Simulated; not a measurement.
# AlN2HSeF at 2 levels of theory: results, times and hardware

AlN2HSeF has 6 atoms, and is taken here as neutral and with spin multiplicity 2. A run at the r²SCAN-D4/def2-SVP level (97 basis functions) finished in 3.9 s, on 2 threads of an Arm Neoverse V1. Every run below took under ten seconds.

Neighbour distances include: Al–Se 2.41 Å, N–Se 1.90 Å, Al–F 1.64 Å, Al–N 1.80 to 2.31 Å. Single points, computed with an electronic-structure code. Settings: unrestricted. Each run used 2 threads of an Arm Neoverse V1.

| Method | Basis | Energy (hartree) | Wall time | Notes |
| --- | --- | --- | --- | --- |
| r²SCAN-D4 | def2-SVP (97 functions) | −2853.29568 | 3.9 s | no search from other starts |
| HF | STO-3G (43 functions) | −2818.69614 | 0.42 s |  |

No ratio is drawn from the two times, since the runs differ in settings.

The r²SCAN-D4/def2-SVP run was launched with `dft run input.yaml --threads 2 --pin off --max-ram 4350MiB --events-out events.jsonl --progress --plain --runs-dir runs`.

Times are wall-clock times, each measured once on a host shared with other jobs, which makes it rough. The times of the program are those of a development build of December 2026. Unless noted, its times include a search for a lower state from other starts. The results hold for the settings shown, and need not be converged.
